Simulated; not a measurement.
# What PBE and r²SCAN cost for CrPd2O2

The system is a slab of composition CrPd2O2. A run at the r²SCAN+rVV10+U level (5 atoms, 7×7×1 k mesh) took 1.9 min, on 2 threads of an AMD EPYC 9R45 (Zen 5). Every run below took under five minutes.

Cell: 5 atoms, edges of 2.944, 2.944 and 21.019 Å, angles of 90°, 90° and 120°. Single points with forces, run with an electronic-structure code. Settings: spin-polarised. Each one ran with 2 threads of an AMD EPYC 9R45 (Zen 5).
- PBE (plane waves to 420 eV with PAW; 10×10×1 mesh): 4.4 s; no gap, largest force 0.898 eV/Å, net moment 1.40 μB
- r²SCAN+rVV10+U (plane waves to 1290 eV with norm-conserving potentials; 7×7×1 mesh; U = 5.3 eV on Cr, 1 eV on Pd; also fields on a grid): 1.9 min; no gap, largest force 0.547 eV/Å, net moment 1.46 μB

No cost ratio is given, since the runs differ in settings. The forces show that the atoms are well away from equilibrium.

The r²SCAN+rVV10+U run was launched with `dft run input.yaml --threads 2 --pin off --max-ram 6144MiB --backend cpu --events-out ev --progress --plain --runs-dir out`.

Each time is the wall time of a single run on a host shared with other jobs, which makes it rough. The times of the program are those of a development build of December 2026. With spin, its times can include a search for a lower state. Some runs may not have reached the lowest state. Results belong to these settings; their convergence is not shown here.
